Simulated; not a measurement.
# The cost of calculations on CF3GeNO

CF3GeNO (SMILES O=C=[N][Ge]([F])([F])[F]) has 7 atoms, and is taken here as neutral and with spin multiplicity 1. A run at the CCSD(T)/def2-TZVPP level (234 basis functions) finished in 2.9 min, on 4 threads of an Intel Xeon Platinum 8488C (Sapphire Rapids). Every run below took under five minutes.

Neighbour distances: Ge–F 1.69 to 1.70 Å, Ge–N 1.78 Å, C–O 1.16 Å, C–N 1.21 Å. Single points, run with an electronic-structure code. Each run used 4 threads of an Intel Xeon Platinum 8488C (Sapphire Rapids).

| Method | Basis | Energy (hartree) | Correlation energy (hartree) | HOMO–LUMO gap (eV) | Dipole (D) | Wall time | Notes |
| --- | --- | --- | --- | --- | --- | --- | --- |
| LDA | def2-TZVPP (234 functions) | −2538.62359 | – | 5.83 | – | 0.85 s |  |
| BLYP-D4 | def2-TZVPP (234 functions) | −2545.00067 | – | 5.85 | – | 1.3 s |  |
| B97M-V | def2-TZVPP (234 functions) | −2544.45052 | – | 6.67 | – | 3.8 s |  |
| r²SCAN-D4 | def2-TZVPP (234 functions) | −2544.76642 | – | 6.67 | 0.66 | 2.6 s | also forces |
| BHLYP-D4 | def2-TZVPP (234 functions) | −2544.76292 | – | 11.10 | – | 2.4 s |  |
| HSE06-D4 | def2-TZVPP (234 functions) | −2544.22740 | – | 7.81 | – | 2.4 s |  |
| PBE0-D4 | def2-TZVPP (234 functions) | −2544.24591 | – | 8.59 | – | 2.1 s |  |
| PBE-QIDH | def2-TZVPP (234 functions) | −2543.85866 | – | – | – | 4.0 s | 15 frozen orbitals |
| MP2 | def2-QZVPP (431 functions) | −2543.22238 | −1.92002 | – | – | 15 s | 15 frozen orbitals |
| RPA@PBE | def2-TZVPP (234 functions) | −2543.41017 | −2.28243 | – | – | 3.5 s | 15 frozen orbitals |
| CCSD(T) | def2-TZVPP (234 functions) | −2542.82644 | −1.58838 | – | – | 2.9 min | 15 frozen orbitals |

At the same numerical settings on the same kind of machine, PBE-QIDH/def2-TZVPP took about 3.1 times as long as BLYP-D4/def2-TZVPP, RPA@PBE/def2-TZVPP about 2.7 times and CCSD(T)/def2-TZVPP about 140 times. No ratio to BLYP-D4/def2-TZVPP is drawn for r²SCAN-D4/def2-TZVPP or MP2/def2-QZVPP, since the runs differ in settings.

The CCSD(T)/def2-TZVPP run was launched with `dft run in.yaml --threads 4 --pin off --events-out ev --progress --plain --max-ram 10444MiB`.

Each time is the wall time of a single run on a host shared with other jobs, which makes it rough. The times of the program are those of a development build of December 2026. Unless noted, its times include a search for a lower state from other starts. Results belong to these settings; their convergence is not shown here.
